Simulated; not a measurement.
The cost of calculations on C4N4Sn

C4N4Sn (SMILES N#[C][Sn]([C]#N)([C]#N)[C]#N) has 9 atoms, and is taken here as neutral and with spin multiplicity 3, which need not be its ground state. A run at the ωB97M-V/def2-TZVPP level (298 basis functions) finished in 42 s, on one NVIDIA H100 GPU and 2 threads of an AMD EPYC 7R13 (Zen 3). Every run below took under a minute.

Neighbour distances: Sn–C 2.03 to 2.14 Å, C–N 1.03 to 1.29 Å. The geometry need not be a minimum. Single point with forces, run with an electronic-structure code. Settings: def2-TZVPP (298 functions); unrestricted; core potential. ωB97M-V took 42 s on one NVIDIA H100 GPU and 2 threads of an AMD EPYC 7R13 (Zen 3). Result: energy −585.39354 hartree, dipole 1.65 D.

A busy host probably lengthened the run of ωB97M-V.

Another geometry was used too. Neighbour distances: Sn–C 2.03 to 2.15 Å, C–N 1.11 to 1.18 Å. The geometry need not be a minimum. Single point with forces, computed with an electronic-structure code. Settings: def2-TZVPP (298 functions); unrestricted; core potential. B97M-V took 51 s on one NVIDIA H100 GPU and 2 threads of an AMD EPYC 7R13 (Zen 3). Result: energy −585.53908 hartree, dipole 2.24 D.

The ωB97M-V run was launched with:
    dft run in.yaml --threads 2 --pin off --events-out ev --progress --plain --max-ram 32768MiB --backend cuda --devices 0, --max-vram 18GiB

Times are wall-clock times, each measured once on a host shared with other jobs, which makes it rough. Other jobs may have used the GPU too. The times of the program are those of a development build of December 2026. Unless noted, its times include a search for a lower state from other starts. The results hold for the settings shown, and need not be converged.
